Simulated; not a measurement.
# How long does r²SCAN take for C6H3F2N?

C6H3F2N (SMILES C=C(F)C(F)C#CC#N) has 12 atoms, and is taken here as neutral and with spin multiplicity 1. A run at the r²SCAN-D4/def2-SVP level (141 basis functions) needed 1.7 s, on 4 threads of an Arm Neoverse V2.

Neighbour distances: C–F 1.35 to 1.38 Å, C–N 1.15 Å, C–C 1.21 to 1.51 Å, C–H 1.07 to 1.10 Å. Single points, computed with an electronic-structure code. Hardware for each run: 4 threads of an Arm Neoverse V2.

| Method | Basis | Energy (hartree) | Wall time | Notes |
| --- | --- | --- | --- | --- |
| r²SCAN-D4 | def2-SVP (141 functions) | −484.13205 | 1.7 s | no search from other starts |
| HF | STO-3G (48 functions) | −475.83249 | 0.18 s |  |

No cost ratio is given, since the runs differ in settings.

The r²SCAN-D4/def2-SVP run was launched with `dft run input.yaml --threads 4 --pin off --max-ram 7830MiB --events-out events.jsonl --progress --plain --runs-dir runs`.

Each time is the wall time of a single run on a shared host, where other jobs can slow it. The program was a development build of December 2026, and later builds may differ in speed. Unless noted, its times include a search for a lower state from other starts. The results hold for the settings shown, and need not be converged.
